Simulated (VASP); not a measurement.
# Timings for MgZn: LDA, r²SCAN and more

The system is a crystal of composition MgZn. A run at the r²SCAN level (2 atoms, 7×7×7 k mesh) needed 26 s in VASP, with 1 MPI rank on an Intel Xeon 6975P-C (Granite Rapids). Every run below took under a minute.

Cell: 2 atoms, space group P4/mmm, edges of 3.198, 3.198 and 3.387 Å, angles of 90°, 17.32 Å³ per atom. Single points with forces and stress, computed with VASP 6.6.1. Settings: no spin polarisation.
- LDA (plane waves to 600 eV with PAW (Mg, Zn); 6×6×6 mesh): 9.4 s with 1 MPI rank on an Intel Xeon Platinum 8488C (Sapphire Rapids); no gap, pressure −3.2 GPa
- PBEsol (plane waves to 600 eV with PAW (Mg, Zn); 6×6×6 mesh): 13 s with 1 MPI rank on an Intel Xeon Platinum 8375C (Ice Lake); no gap, pressure −0.2 GPa
- r²SCAN (plane waves to 520 eV with PAW (Mg, Zn); 7×7×7 mesh; also fields on a grid): 26 s with 1 MPI rank on an Intel Xeon 6975P-C (Granite Rapids); no gap, pressure −0.1 GPa

No ratio to LDA is drawn for r²SCAN, since the runs differ in hardware and settings. The time of r²SCAN includes a first step with PBE, which took 5.0 s.

Each step of the r²SCAN run was launched with `mpirun -np 1 vasp_std > vasp.out`.

Times are wall-clock times, each measured once on a shared host, where other jobs can slow it. The results hold for the settings shown, and need not be converged.
